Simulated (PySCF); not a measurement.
# The cost of calculations on C13H20O3

C13H20O3 (SMILES C=C(C)C1CCC(C)(C(O)C=CC(C)=O)O1) has 36 atoms, and is taken here as neutral and with spin multiplicity 1. An NMR calculation at the B3LYP/pcSseg-1 level (372 basis functions) took 5.1 min in PySCF, on 1 thread of an AMD EPYC 9R14 (Zen 4). Every run below took under ten minutes.

Neighbour distances: C–O 1.21 to 1.43 Å, C–C 1.32 to 1.56 Å, O–H 0.97 Å, C–H 1.08 to 1.11 Å. NMR calculations, computed with PySCF 2.14.0 (with in-house routines). Settings: pcSseg-1 (372 functions); density fitting. Hardware for each run: 1 thread of an AMD EPYC 9R14 (Zen 4).

| Method | Mean C shielding (ppm) | Mean H shielding (ppm) | HOMO–LUMO gap (eV) | Wall time | Notes |
| --- | --- | --- | --- | --- | --- |
| PBE | 92.1 | 28.58 | 3.12 | 5.3 min |  |
| B3LYP | 91.0 | 28.83 | 5.27 | 5.1 min |  |
| PBE0 | 97.0 | 28.69 | 5.73 | 6.0 min | also fields on a grid |

No ratio to PBE is drawn for B3LYP or PBE0, because of different settings or possibly different loads on the hosts. A busy host probably lengthened the runs of PBE, B3LYP and PBE0.

Times are wall-clock times, each measured once on a host shared with other jobs, which makes it rough. The results hold for the settings shown, and need not be converged.
